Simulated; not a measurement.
# ZrH5O4Cl at 2 levels of theory: results, times and hardware

ZrH5O4Cl has 11 atoms, and is taken here as neutral and with spin multiplicity 1. A geometry optimisation at the PBE0-D4/def2-SVP level (130 basis functions) took 45 s, on 4 threads of an Arm Neoverse V1. Every run below took under a minute.

Neighbour distances at the start: Zr–Cl 2.49 Å, Zr–O 1.90 to 1.92 Å, O–H 0.96 to 0.98 Å. No bond of normal length joins ZrH3O3Cl and H2O, which come within 2.57 Å. Geometry optimisation, run with an electronic-structure code. Settings: def2-SVP (130 functions); core potential. PBE0-D4 took 45 s on 4 threads of an Arm Neoverse V1. Result: energy −810.60480 hartree, dipole 2.86 D.

Neighbour distances at the start: Zr–Cl 2.50 Å, Zr–O 1.91 to 1.92 Å, O–H 0.94 to 0.97 Å. No bond of normal length joins ZrH3O3Cl and H2O, which come within 2.57 Å. Geometry optimisation, computed with an electronic-structure code. Settings: def2-SVP (130 functions); core potential. HF took 30 s on 2 threads of an Intel Xeon 6975P-C (Granite Rapids). Result: energy −808.31861 hartree, dipole 3.18 D.

The PBE0-D4 run was launched with `dft run input.yaml --threads 4 --pin off --max-ram 5120MiB --backend cpu --events-out ev --progress --plain --runs-dir out`.

Times are wall-clock times, each measured once on a shared host, where other jobs can slow it. The program was a development build of December 2026, and later builds may differ in speed. Unless noted, its times include a search for a lower state from other starts. The results hold for the settings shown, and need not be converged.
